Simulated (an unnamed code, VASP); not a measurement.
# Timings for GaTe3O2: PBE and r²SCAN

The system is a crystal of composition GaTe3O2. A run at the r²SCAN level (6 atoms, 6×6×14 k mesh) took 14 min in VASP, with 1 MPI rank on an Intel Xeon.

Starting cell: 6 atoms, space group P6/mmm, edges of 6.865, 6.865 and 3.200 Å, angles of 90°, 90° and 120°, 21.77 Å³ per atom. Relaxation of cell and atoms, computed with the unnamed code. Settings: plane waves to 420 eV with PAW; a 3×3×6 k mesh; no spin polarisation; PBE. Result: relaxed volume 21.63 Å³/atom, no gap.

Another cell: 6 atoms, space group P6/mmm, edges of 7.148, 7.148 and 2.947 Å, angles of 90°, 90° and 120°, 21.74 Å³ per atom. Single point with forces, stress and fields on a grid, computed with VASP 6.6.1. Settings: plane waves to 660 eV with PAW (Ga_d, O, Te); a 6×6×14 k mesh; no spin polarisation. r²SCAN took 14 min with 1 MPI rank on an Intel Xeon. Result: no gap, pressure −1.7 GPa.

The time of r²SCAN includes a first step with PBE, which took 4.5 min.

Each step of the r²SCAN run was launched with `mpirun -np 1 vasp_std > vasp.out`.

Each time is the wall time of a single run on a shared host, where other jobs can slow it. Results belong to these settings; their convergence is not shown here.
